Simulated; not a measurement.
# What PBE and HSE06 cost for BeZr6O16

The system is a supercell of composition BeZr6O16 with a charge of −4 per cell. A run at the HSE06 level (23 atoms, 1×1×1 shifted k mesh) finished in 25 s, on one NVIDIA H100 GPU and 2 threads of an AMD EPYC 7R13 (Zen 3). Every run below took under a minute.

Cell: 23 atoms, edges of 7.358 Å, angles of 121°, 121° and 88.2°, 12.05 Å³ per atom. Single points with forces, computed with an electronic-structure code. Settings: no spin polarisation. Each run used one NVIDIA H100 GPU and 2 threads of an AMD EPYC 7R13 (Zen 3).

| Method | Basis | k mesh | Gap (eV) | Largest force (eV/Å) | Wall time |
| --- | --- | --- | --- | --- | --- |
| PBE | PAW (an earlier set), 420 eV | 2×2×2 shifted | 0.02 | 0.537 | 8.6 s |
| r²SCAN | PAW (an earlier set), 500 eV | 1×1×1 shifted | 0.13 | 0.139 | 15 s |
| HSE06 | PAW (an earlier set), 420 eV | 1×1×1 shifted | 0.75 | 0.303 | 25 s |

No ratio to PBE is drawn for r²SCAN or HSE06, since the runs differ in settings. At one k point in this cell, the results of HSE06 may be off.

Each time is the wall time of a single run on a host shared with other jobs, which makes it rough. Other jobs may have used the GPU too. The times of the program are those of a development build of December 2026. Gaps lie between the cell's highest filled and lowest empty level on the k mesh. The 1×1×1 mesh is coarse, and a denser one would cost more. The results hold for the settings shown, and need not be converged.
